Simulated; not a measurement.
# Timings for Rh2Si2Sb: PBEsol and r²SCAN

The system is a crystal of composition Rh2Si2Sb. A relaxation of cell and atoms at the r²SCAN level (5 atoms, 8×8×8 k mesh) took 61 s, on 1 thread of an Intel Xeon 6975P-C (Granite Rapids). Every run below took under five minutes.

Starting cell: 5 atoms, space group I4/mmm, edges of 5.452 Å, angles of 138.8°, 138.8° and 59.7°, 13.93 Å³ per atom. Relaxation of cell and atoms, run with an electronic-structure code. Settings: plane waves to 500 eV with PAW; an 8×8×8 k mesh; no spin polarisation. r²SCAN took 61 s on 1 thread of an Intel Xeon 6975P-C (Granite Rapids). Result: relaxed volume 16.37 Å³/atom, no gap.

Starting cell: 5 atoms, space group I4/mmm, edges of 5.524 Å, angles of 135.9°, 135.9° and 64.1°, 16.09 Å³ per atom. Relaxation of cell and atoms, run with an electronic-structure code. Settings: plane waves to 420 eV with PAW; a 12×12×12 k mesh; no spin polarisation. PBEsol took 84 s on 1 thread of an Arm Neoverse V2. Result: relaxed volume 16.12 Å³/atom, no gap.

The r²SCAN run was launched with `dft run input.yaml --threads 1 --pin off --max-ram 2560MiB --backend cpu --events-out ev --progress --plain --runs-dir out`.

Each time is the wall time of a single run on a shared host, where other jobs can slow it. The times of the program are those of a development build of December 2026. Results belong to these settings; their convergence is not shown here.
